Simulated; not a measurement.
# How long does CCSD(T) take for CH7BSeSn?

CH7BSeSn (SMILES C[Se][BH][SnH3]) has 11 atoms, and is taken here as neutral and with spin multiplicity 1. A run at the CCSD(T)/def2-TZVPP level (258 basis functions) finished in 5.2 min, on 4 threads of an Arm Neoverse V2. Every run below took under ten minutes.

Neighbour distances include: B–Sn 2.24 Å, C–Se 1.95 Å, B–Se 1.88 Å, Sn–H 1.71 Å. Single points, run with an electronic-structure code. Settings: core potential. Each run used 4 threads of an Arm Neoverse V2.

| Method | Basis | Energy (hartree) | Correlation energy (hartree) | HOMO–LUMO gap (eV) | Dipole (D) | Wall time | Notes |
| --- | --- | --- | --- | --- | --- | --- | --- |
| LDA | def2-TZVPP (258 functions) | −2678.56383 | – | 3.96 | – | 1.4 s |  |
| BLYP-D4 | def2-TZVPP (258 functions) | −2682.97801 | – | 4.03 | – | 2.4 s |  |
| B97M-V | def2-TZVPP (258 functions) | −2682.60943 | – | 4.49 | – | 10 s |  |
| r²SCAN-D4 | def2-TZVPP (258 functions) | −2683.05471 | – | 4.46 | 2.75 | 5.5 s | also forces |
| HSE06-D4 | def2-TZVPP (258 functions) | −2682.66366 | – | 5.14 | – | 3.7 s |  |
| PBE0-D4 | def2-TZVPP (258 functions) | −2682.66786 | – | 5.90 | – | 3.3 s |  |
| r²SCAN0-D4 | def2-TZVPP (258 functions) | −2683.01621 | – | 6.17 | – | 5.5 s |  |
| PBE-QIDH | def2-TZVPP (258 functions) | −2682.13874 | – | – | – | 6.5 s | 15 frozen orbitals |
| MP2 | def2-QZVPP (495 functions) | −2681.30827 | −1.42830 | – | – | 25 s | 15 frozen orbitals |
| RPA@PBE | def2-TZVPP (258 functions) | −2681.19463 | −1.42817 | – | – | 6.5 s | 15 frozen orbitals |
| CCSD(T) | def2-TZVPP (258 functions) | −2680.79409 | −0.96598 | – | – | 5.2 min | 15 frozen orbitals |

At the same numerical settings on the same kind of machine, PBE-QIDH/def2-TZVPP took about 4.8 times as long as LDA/def2-TZVPP, RPA@PBE/def2-TZVPP about 4.8 times and CCSD(T)/def2-TZVPP about 230 times. No ratio to LDA/def2-TZVPP is drawn for r²SCAN-D4/def2-TZVPP or MP2/def2-QZVPP, since the runs differ in settings.

The CCSD(T)/def2-TZVPP run was launched with `dft run in.yaml --threads 4 --pin off --events-out ev --progress --plain --max-ram 10444MiB`.

Each time is the wall time of a single run on a shared host, where other jobs can slow it. The program was a development build of December 2026, and later builds may differ in speed. Unless noted, its times include a search for a lower state from other starts. Results belong to these settings; their convergence is not shown here.
